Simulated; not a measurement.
# What PBE and PBE0 cost for WS2O2

WS2O2 has 5 atoms, and is taken here with a charge of −2 and with spin multiplicity 3, which need not be its ground state. A run at the PBE0-D4/def2-TZVPD level (215 basis functions) took 25 s, on 4 threads of an Arm Neoverse V1.

Neighbour distances: W–S 2.29 Å, W–O 1.78 Å. Single points, computed with an electronic-structure code. Settings: def2-TZVPD (215 functions); unrestricted; no search from other starts; core potential. Each run used 4 threads of an Arm Neoverse V1.
- PBE-D4 (started from an earlier run): 21 s; energy −1013.75605 hartree
- r²SCAN-D4 (started from an earlier run): 32 s; energy −1014.09508 hartree
- PBE0-D4: 25 s; energy −1013.71641 hartree

No ratio to PBE-D4 is drawn for r²SCAN-D4 or PBE0-D4, because of different settings or a start from an earlier run. The highest filled level lies above zero in at least one run, where the extra charge is then held only by the finite basis.

The PBE0-D4 run was launched with `dft run in.yaml --threads 4 --pin off --events-out ev --progress --plain --max-ram 3916MiB`.

Each time is the wall time of a single run on a shared host, where other jobs can slow it. The times of the program are those of a development build of December 2026. The results hold for the settings shown, and need not be converged.
